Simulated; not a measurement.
# What PBE and CCSD(T) cost for CH4AlSi

CH4AlSi has 7 atoms, and is taken here with a charge of −1 and with spin multiplicity 1. A run at the CCSD(T)/def2-TZVPPD level (201 basis functions) took 33 s, on 2 threads of an Intel Xeon Platinum 8175M (Skylake). Every run below took under a minute.

Neighbour distances: Al–Si 2.43 Å, Si–C 1.75 Å, Al–H 1.63 Å, C–H 1.09 Å. Single points, computed with an electronic-structure code. Settings: def2-TZVPPD (201 functions). Each run used 2 threads of an Intel Xeon Platinum 8175M (Skylake).

| Method | Energy (hartree) | Correlation energy (hartree) | HOMO–LUMO gap (eV) | Wall time | Notes |
| --- | --- | --- | --- | --- | --- |
| PBE-D4 | −572.08842 | – | – | 2.7 s |  |
| r²SCAN-D4 | −572.34225 | – | – | 3.9 s |  |
| B3LYP-D4 | −572.48319 | – | – | 3.9 s |  |
| PBE0-D4 | −572.13707 | – | 2.92 | 3.7 s |  |
| ωB97M-V | −572.35183 | – | – | 10 s |  |
| CCSD(T) | −571.44892 | −0.44722 | – | 33 s | 11 frozen orbitals |

At the same numerical settings on the same kind of machine, r²SCAN-D4 took about 1.4 times as long as PBE-D4, ωB97M-V about 3.7 times and CCSD(T) about 12 times.

The CCSD(T) run was launched with `dft run in.yaml --threads 2 --pin off --events-out ev --progress --plain --max-ram 4352MiB`.

Times are wall-clock times, each measured once on a shared host, where other jobs can slow it. The times of the program are those of a development build of December 2026. Unless noted, its times include a search for a lower state from other starts. Results belong to these settings; their convergence is not shown here.
